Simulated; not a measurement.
# Timings for MoH6: PBE and r²SCAN

The system is a crystal of composition MoH6. A run at the r²SCAN level (7 atoms, 12×12×4 k mesh) finished in 37 s, on 1 thread of an Intel Xeon at 2.7 GHz. Every run below took under a minute.

Cell: 7 atoms, space group P-3m1, edges of 2.779, 2.779 and 12.105 Å, angles of 90°, 90° and 120°, 11.56 Å³ per atom. Single points with forces, stress and populations, run with an electronic-structure code. Settings: spin-polarised. Each run used 1 thread of an Intel Xeon at 2.7 GHz.
- PBE (plane waves to 420 eV with PAW; 12×12×2 mesh): 13 s; no gap, pressure 0.0 GPa, largest force 0.006 eV/Å, net moment 0.59 μB
- r²SCAN (plane waves to 500 eV with PAW; 12×12×4 mesh): 37 s; no gap, pressure −0.8 GPa, largest force 0.273 eV/Å, net moment 0.83 μB

No cost ratio is given, since the runs differ in settings.

The r²SCAN run was launched with `dft run input.yaml --threads 1 --pin off --max-ram 2560MiB --backend cpu --events-out ev --progress --plain --runs-dir out`.

Each time is the wall time of a single run on a shared host, where other jobs can slow it. The times of the program are those of a development build of December 2026. With spin, its times can include a search for a lower state. Some runs may not have reached the lowest state. The results hold for the settings shown, and need not be converged.
